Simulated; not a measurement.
# What PBEsol and r²SCAN cost for Mg31TiS32

The system is a supercell of composition Mg31TiS32 with a charge of −1 per cell. A run at the r²SCAN level (64 atoms, 1×1×1 shifted k mesh) needed 13 s, on one NVIDIA GB300 GPU and 8 threads of an Arm Neoverse V2.

Cell: 64 atoms, edges of 11.303 Å, angles of 90°, 22.56 Å³ per atom. Single point with forces, populations and analysis of states, computed with an electronic-structure code. Settings: plane waves to 500 eV with PAW; a 1×1×1 shifted k mesh; spin-polarised; symmetry off. r²SCAN took 13 s on one NVIDIA GB300 GPU and 8 threads of an Arm Neoverse V2. Result: gap 0.43 eV, largest force 0.406 eV/Å, net moment 3.00 μB.

Starting cell: 64 atoms, edges of 11.303 Å, angles of 90°, 22.56 Å³ per atom. Its atoms' positions may differ from those above. Relaxation of the atoms, run with an electronic-structure code. Further output: populations. Settings: plane waves to 420 eV with PAW; a 1×1×1 shifted k mesh; spin-polarised; symmetry off. PBEsol took 21 s on one NVIDIA GB300 GPU and 8 threads of an Arm Neoverse V2. Result: gap 0.29 eV, net moment 3.00 μB.

The r²SCAN run was launched with `dft run in.yaml --threads 8 --pin off --max-ram 118750MiB --runs-dir r --events-out ev --progress --plain --backend cuda --devices 0,`.

Times are wall-clock times, each measured once on a host shared with other jobs, which makes it rough. Other jobs may have used the GPU too. The program was a development build of December 2026, and later builds may differ in speed. With spin, its times can include a search for a lower state. Gaps lie between the cell's highest filled and lowest empty level on the k mesh. Results belong to these settings; their convergence is not shown here.
